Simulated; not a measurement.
# Timings for CH6LiSi2: PBE, CCSD(T) and more

CH6LiSi2 has 10 atoms, and is taken here with a charge of +1 and with spin multiplicity 1. A run at the CCSD(T)/def2-TZVPP level (218 basis functions) finished in 77 s, on 2 threads of an Arm Neoverse V1. Every run below took under five minutes.

Neighbour distances: Si–C 1.82 to 1.93 Å, Li–Si 2.58 Å, Si–H 1.48 to 1.50 Å, C–H 1.09 Å. Single points, computed with an electronic-structure code. Settings: def2-TZVPP (218 functions). Hardware for each run: 2 threads of an Arm Neoverse V1.

| Method | Energy (hartree) | Correlation energy (hartree) | HOMO–LUMO gap (eV) | Wall time | Notes |
| --- | --- | --- | --- | --- | --- |
| PBE-D4 | −627.61832 | – | – | 3.3 s |  |
| r²SCAN-D4 | −627.91537 | – | – | 7.0 s |  |
| B3LYP-D4 | −628.06858 | – | – | 4.6 s |  |
| PBE0-D4 | −627.69002 | – | 4.51 | 4.4 s |  |
| ωB97M-V | −627.91886 | – | – | 15 s |  |
| CCSD(T) | −627.00194 | −0.51221 | – | 77 s | 11 frozen orbitals |

On like hardware and at like settings, r²SCAN-D4 took about 2.1 times as long as PBE-D4, ωB97M-V about 4.5 times and CCSD(T) about 23 times.

The CCSD(T) run was launched with `dft run in.yaml --threads 2 --pin off --events-out ev --progress --plain --max-ram 4352MiB`.

Each time is the wall time of a single run on a shared host, where other jobs can slow it. The program was a development build of December 2026, and later builds may differ in speed. Unless noted, its times include a search for a lower state from other starts. The results hold for the settings shown, and need not be converged.
